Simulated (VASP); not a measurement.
# Na: results and run times by method

The system is a crystal of composition Na. A relaxation of cell and atoms at the r²SCAN level (3 atoms, 6×6×4 k mesh) needed 75 min in VASP, with 1 MPI rank on an AMD EPYC (Zen 5).

Starting cell: 3 atoms, space group P3_121, edges of 4.864, 4.864 and 5.518 Å, angles of 90°, 90° and 120°, 37.68 Å³ per atom. Relaxations of cell and atoms, run with VASP 6.6.1. Settings: a 6×6×4 k mesh; no spin polarisation.

| Method | Basis | Relaxed volume (Å³/atom) | Gap (eV) | Wall time | Hardware |
| --- | --- | --- | --- | --- | --- |
| PBEsol | PAW (Na_pv), 500 eV | 34.72 | none | 2.8 min | 1 MPI rank, Intel Xeon |
| r²SCAN | PAW (Na_pv), 550 eV | 36.77 | none | 75 min | 1 MPI rank, AMD EPYC (Zen 5) |

No cost ratio is given, since the runs differ in hardware and settings. The time of r²SCAN includes a first relaxation with PBE, which took 10 min.

Each step of the r²SCAN run was launched with `mpirun -np 1 vasp_std > vasp.out`.

Times are wall-clock times, each measured once on a shared host, where other jobs can slow it. Results belong to these settings; their convergence is not shown here.
